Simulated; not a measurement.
# What BLYP and CCSD(T) cost for C4H12S4Sn

C4H12S4Sn (SMILES C[S][Sn]([S]C)([S]C)[S]C) has 21 atoms, and is taken here as neutral and with spin multiplicity 1. A run at the CCSD(T)/def2-TZVPP level (510 basis functions) took 61 s, on one NVIDIA H100 GPU and 4 threads of an AMD EPYC 7R13 (Zen 3). Every run below took under five minutes.

Neighbour distances: Sn–S 2.39 Å, C–S 1.82 Å, C–H 1.09 Å. Single points, run with an electronic-structure code. Settings: core potential. Each one ran with one NVIDIA H100 GPU and 4 threads of an AMD EPYC 7R13 (Zen 3).

| Method | Basis | Energy (hartree) | Correlation energy (hartree) | HOMO–LUMO gap (eV) | Wall time | Notes |
| --- | --- | --- | --- | --- | --- | --- |
| BLYP-D4 | def2-TZVPP (510 functions) | −1966.82765 | – | 3.35 | 3.0 s |  |
| revPBE-D4 | def2-TZVPP (510 functions) | −1966.71398 | – | 3.48 | 3.1 s |  |
| B97M-V | def2-TZVPP (510 functions) | −1966.54758 | – | 4.08 | 4.8 s |  |
| r²SCAN-D4 | def2-TZVPP (510 functions) | −1966.82716 | – | 3.87 | 4.0 s | also forces |
| HSE06-D4 | def2-TZVPP (510 functions) | −1966.18156 | – | 4.74 | 4.3 s |  |
| PBE0-D4 | def2-TZVPP (510 functions) | −1966.22357 | – | 5.50 | 2.9 s |  |
| ωB97X-V | def2-TZVPP (510 functions) | −1966.64297 | – | 9.89 | 6.0 s |  |
| B2PLYP | def2-TZVPP (510 functions) | −1966.06778 | – | – | 4.6 s | 28 frozen orbitals |
| MP2 | def2-QZVPP (950 functions) | −1964.26485 | −2.06354 | – | 6.5 s | 28 frozen orbitals |
| RPA@PBE | def2-TZVPP (510 functions) | −1964.86266 | −2.83293 | – | 4.2 s | 28 frozen orbitals |
| CCSD(T) | def2-TZVPP (510 functions) | −1964.05846 | −1.91111 | – | 61 s | 28 frozen orbitals |

No ratio to BLYP-D4/def2-TZVPP is drawn for the higher levels, because of different settings or a GPU on a shared host.

The CCSD(T)/def2-TZVPP run was launched with `dft run in.yaml --threads 4 --pin off --events-out ev --progress --plain --max-ram 46080MiB --backend cuda --devices 0, --max-vram 37GiB`.

Each time is the wall time of a single run on a host shared with other jobs, which makes it rough. Other jobs may have used the GPU too. The program was a development build of December 2026, and later builds may differ in speed. Unless noted, its times include a search for a lower state from other starts. The results hold for the settings shown, and need not be converged.
